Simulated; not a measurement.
The cost of calculations on Si5H4

Si5H4 has 9 atoms, and is taken here as neutral and with spin multiplicity 3, which need not be its ground state. A run at the PBE0-D4/def2-TZVP level (209 basis functions) finished in 11 s, on 4 threads of an Arm Neoverse V2.

Neighbour distances: Si–Si 2.29 to 2.60 Å, Si–H 1.51 to 1.55 Å. Single points, run with an electronic-structure code. Settings: def2-TZVP (209 functions); unrestricted; no search from other starts. Each one ran with 4 threads of an Arm Neoverse V2.

Method     Energy (hartree)  Wall time  Notes
PBE-D4     −1449.06560       5.0 s      started from an earlier run
r²SCAN-D4  −1449.65412       14 s       started from an earlier run
PBE0-D4    −1449.18671       11 s

No ratio to PBE-D4 is drawn for r²SCAN-D4 or PBE0-D4, because of different settings or a start from an earlier run.

The PBE0-D4 run was launched with:
    dft run in.yaml --threads 4 --pin off --events-out ev --progress --plain --max-ram 4787MiB

Times are wall-clock times, each measured once on a shared host, where other jobs can slow it. The times of the program are those of a development build of December 2026. The results hold for the settings shown, and need not be converged.
